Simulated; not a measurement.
# C2NSe at 3 levels of theory: results, times and hardware

C2NSe (SMILES [C-]#[N+][C]=[Se]) has 4 atoms, and is taken here as neutral and with spin multiplicity 2. A run at the CCSD(T)/def2-SVP level (74 basis functions) needed 16 s, on 1 thread of an Intel Xeon Platinum 8259CL (Cascade Lake). Every run below took under a minute.

Neighbour distances: C–Se 1.73 Å, C–N 1.20 to 1.30 Å. Single points, run with an electronic-structure code. Settings: unrestricted. Hardware for each run: 1 thread of an Intel Xeon Platinum 8259CL (Cascade Lake).
- MP2 (def2-TZVPP, 141 functions; 12 frozen orbitals): 36 s; energy −2530.63764 hartree, correlation energy −0.67453 hartree
- CCSD(T) (def2-SVP, 74 functions; 12 frozen orbitals): 16 s; energy −2530.14808 hartree, correlation energy −0.63351 hartree

No ratio is drawn from the two times, since the runs differ in settings. ⟨S²⟩ of the unrestricted determinant reaches 1.36, against 0.75 for a pure spin state. The T1 diagnostic reaches 0.053, so coupled cluster is less dependable here than usual.

Another geometry was used too. Neighbour distances: C–Se 1.69 Å, C–N 1.20 to 1.24 Å. Single point, run with an electronic-structure code. Settings: def2-SVP (74 functions); unrestricted; no search from other starts. r²SCAN-D4 took 55 s on 1 thread of an Intel Xeon Platinum 8259CL (Cascade Lake). Result: energy −2531.90734 hartree.

The CCSD(T)/def2-SVP run was launched with `dft run input.yaml --threads 1 --pin off --max-ram 2610MiB --events-out events.jsonl --progress --plain --runs-dir runs`.

Each time is the wall time of a single run on a shared host, where other jobs can slow it. The program was a development build of December 2026, and later builds may differ in speed. Unless noted, its times include a search for a lower state from other starts. The results hold for the settings shown, and need not be converged.
